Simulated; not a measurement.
# The cost of calculations on C5H3NNbO5

C5H3NNbO5 has 15 atoms, and is taken here with a charge of −1 and with spin multiplicity 1. A run at the RPA@PBE/def2-SVPD level (293 basis functions) needed 26 s, on 4 threads of an Arm Neoverse V1, building on an earlier run.

Neighbour distances: Nb–N 2.43 Å, Nb–C 2.04 to 2.11 Å, C–O 1.17 Å, N–H 1.02 Å. Single points, computed with an electronic-structure code. Settings: no search from other starts; core potential; started from an earlier run. Hardware for each run: 4 threads of an Arm Neoverse V1.

| Method | Basis | Energy (hartree) | Correlation energy (hartree) | HOMO–LUMO gap (eV) | Wall time | Notes |
| --- | --- | --- | --- | --- | --- | --- |
| PBE-D4 | def2-SVPD (293 functions) | −679.33123 | – | 1.54 | 8.0 s |  |
| r²SCAN-D4 | def2-TZVPD (489 functions) | −680.37287 | – | 1.81 | 25 s | also forces |
| PBE0-D4 | def2-SVPD (293 functions) | −679.23381 | – | 2.89 | 12 s |  |
| MP2 | def2-SVPD (293 functions) | −678.09010 | −2.26563 | – | 18 s | 11 frozen orbitals |
| RPA@PBE | def2-SVPD (293 functions) | −678.91141 | −3.23435 | – | 26 s | 11 frozen orbitals |

No ratio to PBE-D4/def2-SVPD is drawn for the higher levels, because of different settings or a start from an earlier run.

The RPA@PBE/def2-SVPD run was launched with `dft run in.yaml --threads 4 --pin off --events-out ev --progress --plain --max-ram 6963MiB`.

Times are wall-clock times, each measured once on a host shared with other jobs, which makes it rough. The times of the program are those of a development build of December 2026. The results hold for the settings shown, and need not be converged.
